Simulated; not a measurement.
# CH2F2SSi: results and run times by method

CH2F2SSi (SMILES F[Si]1(F)CS1) has 7 atoms, and is taken here as neutral and with spin multiplicity 1. A run at the CCSD(T)/def2-TZVPP level (205 basis functions) needed 49 s, on 2 threads of an Intel Xeon Platinum 8559C (Emerald Rapids). Every run below took under a minute.

Neighbour distances include: Si–S 2.04 Å, Si–F 1.58 Å, C–S 1.93 Å, Si–C 1.80 Å. Single points, run with an electronic-structure code. Hardware for each run: 2 threads of an Intel Xeon Platinum 8559C (Emerald Rapids).

| Method | Basis | Energy (hartree) | Correlation energy (hartree) | HOMO–LUMO gap (eV) | Dipole (D) | Wall time | Notes |
| --- | --- | --- | --- | --- | --- | --- | --- |
| BLYP-D4 | def2-TZVPP (205 functions) | −926.92182 | – | 4.70 | – | 1.4 s |  |
| revPBE-D4 | def2-TZVPP (205 functions) | −926.74547 | – | 4.82 | – | 1.4 s |  |
| B97M-V | def2-TZVPP (205 functions) | −926.70380 | – | 5.42 | – | 5.5 s |  |
| r²SCAN-D4 | def2-TZVPP (205 functions) | −926.79342 | – | 5.33 | 1.53 | 3.0 s | also forces |
| BHLYP-D4 | def2-TZVPP (205 functions) | −926.85590 | – | 9.12 | – | 2.1 s |  |
| HSE06-D4 | def2-TZVPP (205 functions) | −926.42943 | – | 6.23 | – | 2.4 s |  |
| PBE0-D4 | def2-TZVPP (205 functions) | −926.45363 | – | 7.02 | – | 2.0 s |  |
| B2PLYP | def2-TZVPP (205 functions) | −926.56249 | – | – | – | 3.7 s | 13 frozen orbitals |
| MP2 | def2-QZVPP (371 functions) | −925.70073 | −1.02955 | – | – | 13 s | 13 frozen orbitals |
| RPA@PBE | def2-TZVPP (205 functions) | −926.04826 | −1.47262 | – | – | 3.2 s | 13 frozen orbitals |
| CCSD(T) | def2-TZVPP (205 functions) | −925.64544 | −1.00596 | – | – | 49 s | 13 frozen orbitals |
| CCSDT | STO-3G (35 functions) | −913.62937 | −0.19194 | – | – | 4.0 s | no frozen orbitals |

At the same numerical settings on the same kind of machine, B2PLYP/def2-TZVPP took about 2.6 times as long as BLYP-D4/def2-TZVPP, RPA@PBE/def2-TZVPP about 2.3 times and CCSD(T)/def2-TZVPP about 35 times. No ratio to BLYP-D4/def2-TZVPP is drawn for r²SCAN-D4/def2-TZVPP, MP2/def2-QZVPP or CCSDT/STO-3G, since the runs differ in settings.

The CCSD(T)/def2-TZVPP run was launched with `dft run in.yaml --threads 2 --pin off --events-out ev --progress --plain --max-ram 4352MiB`.

Each time is the wall time of a single run on a host shared with other jobs, which makes it rough. The program was a development build of December 2026, and later builds may differ in speed. Unless noted, its times include a search for a lower state from other starts. The results hold for the settings shown, and need not be converged.
